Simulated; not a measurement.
# Timings for Si3H3: HF and r²SCAN

Si3H3 (SMILES [H+].[H+].[Si-]#[Si][SiH-2]) has 6 atoms, and is taken here with a charge of −1 and with spin multiplicity 1. A run at the r²SCAN-D4/def2-SVPD level (96 basis functions) needed 5.1 s, on 1 thread of an AMD EPYC (Zen 3).

Neighbour distances: Si–Si 2.17 to 2.20 Å, Si–H 1.54 Å. No bond of normal length joins Si3H, H and H, which come within 1.99 Å. Single points, computed with an electronic-structure code. Each one ran with 1 thread of an AMD EPYC (Zen 3).
- r²SCAN-D4 (def2-SVPD, 96 functions; no search from other starts): 5.1 s; energy −869.81346 hartree, HOMO–LUMO gap 1.37 eV
- HF (STO-3G, 30 functions): 0.41 s; energy −858.05922 hartree

No ratio is drawn from the two times, since the runs differ in settings.

The r²SCAN-D4/def2-SVPD run was launched with `dft run input.yaml --threads 1 --pin off --max-ram 2610MiB --events-out events.jsonl --progress --plain --runs-dir runs`.

Each time is the wall time of a single run on a shared host, where other jobs can slow it. The times of the program are those of a development build of December 2026. Unless noted, its times include a search for a lower state from other starts. The results hold for the settings shown, and need not be converged.
